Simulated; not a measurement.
# BSiH4S at 3 levels of theory: results, times and hardware

BSiH4S (SMILES B[S+]=[SiH2]) has 7 atoms, and is taken here with a charge of +1 and with spin multiplicity 1. A run at the CCSD(T)/def2-TZVP level (129 basis functions) finished in 20 s, on 1 thread of an Intel Xeon at 2.5 GHz (Skylake/Cascade Lake).

Neighbour distances: Si–S 2.04 Å, B–S 1.86 Å, Si–H 1.48 Å, B–H 1.19 Å. Single points, computed with an electronic-structure code. Each one ran with 1 thread of an Intel Xeon at 2.5 GHz (Skylake/Cascade Lake).

| Method | Basis | Energy (hartree) | Correlation energy (hartree) | HOMO–LUMO gap (eV) | Wall time | Notes |
| --- | --- | --- | --- | --- | --- | --- |
| PBE0 | def2-TZVPD (162 functions) | −714.37109 | – | 5.74 | 12 s | also forces |
| CCSD(T) | def2-TZVP (129 functions) | −713.66838 | −0.42051 | – | 20 s | 11 frozen orbitals |

No cost ratio is given, since the runs differ in settings.

Another geometry was used too. Neighbour distances: Si–S 2.09 Å, B–S 1.80 Å, Si–H 1.45 to 1.46 Å, B–H 1.16 Å. Single point, run with an electronic-structure code. Settings: def2-SVP (70 functions); no search from other starts. r²SCAN-D4 took 3.9 s on 1 thread of an Intel Xeon at 2.5 GHz (Skylake/Cascade Lake). Result: energy −714.32349 hartree, HOMO–LUMO gap 3.54 eV.

A busy host probably lengthened the run of r²SCAN-D4.

The CCSD(T)/def2-TZVP run was launched with `dft run input.yaml --threads 1 --pin off --max-ram 2610MiB --events-out events.jsonl --progress --plain --runs-dir runs`.

Times are wall-clock times, each measured once on a host shared with other jobs, which makes it rough. The times of the program are those of a development build of December 2026. Unless noted, its times include a search for a lower state from other starts. The results hold for the settings shown, and need not be converged.
